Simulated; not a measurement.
# The cost of calculations on C4MoN4O4

C4MoN4O4 has 13 atoms, and is taken here with a charge of +1 and with spin multiplicity 2. A run at the PBE0-D4/def2-TZVP level (412 basis functions) finished in 97 s, on 4 threads of an Intel Xeon Platinum 8259CL (Cascade Lake). Every run below took under five minutes.

Neighbour distances: Mo–N 1.91 Å, C–O 1.18 Å, C–N 1.22 Å. Single points, run with an electronic-structure code. Settings: def2-TZVP (412 functions); unrestricted; no search from other starts; core potential. Each one ran with 4 threads of an Intel Xeon Platinum 8259CL (Cascade Lake).

| Method | Energy (hartree) | Wall time | Notes |
| --- | --- | --- | --- |
| PBE-D4 | −740.04097 | 15 s | started from an earlier run |
| r²SCAN-D4 | −740.39838 | 33 s | started from an earlier run |
| PBE0-D4 | −739.91708 | 97 s |  |

No ratio to PBE-D4 is drawn for r²SCAN-D4 or PBE0-D4, because of different settings or a start from an earlier run.

The PBE0-D4 run was launched with `dft run in.yaml --threads 4 --pin off --events-out ev --progress --plain --max-ram 6963MiB`.

Each time is the wall time of a single run on a host shared with other jobs, which makes it rough. The times of the program are those of a development build of December 2026. The results hold for the settings shown, and need not be converged.
